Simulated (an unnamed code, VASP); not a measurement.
# Timings for SrV2Sb2: PBE and r²SCAN

The system is a crystal of composition SrV2Sb2. A run at the r²SCAN level (5 atoms, 8×8×5 k mesh) needed 38 min in VASP, with 1 MPI rank on an AMD EPYC 7R13 (Zen 3).

Starting cell: 5 atoms, space group P-3m1, edges of 4.478, 4.478 and 7.438 Å, angles of 90°, 90° and 60°, 25.84 Å³ per atom. Relaxation of cell and atoms, run with the unnamed code. Further output: DOS, Bader charges, populations and fields on a grid. Settings: plane waves to 420 eV with fully relativistic PAW; a 6×6×4 k mesh; noncollinear spin; started from an earlier run; PBE+SOC. Result: relaxed volume 25.29 Å³/atom, no gap.

Another cell: 5 atoms, space group P-3m1, edges of 4.681, 4.681 and 7.799 Å, angles of 90°, 90° and 120°, 29.60 Å³ per atom. Single point with forces, stress and fields on a grid, computed with VASP 6.6.1. Settings: plane waves to 520 eV with PAW (Sb, Sr_sv, V_sv); an 8×8×5 k mesh; no spin polarisation. r²SCAN took 38 min with 1 MPI rank on an AMD EPYC 7R13 (Zen 3). Result: no gap, pressure −8.6 GPa, largest force 1.514 eV/Å.

The forces show that the atoms are well away from equilibrium. The time of r²SCAN includes a first step with PBE, which took 11 min.

Each step of the r²SCAN run was launched with `mpirun -np 1 vasp_std > vasp.out`.

Times are wall-clock times, each measured once on a host shared with other jobs, which makes it rough. The results hold for the settings shown, and need not be converged.
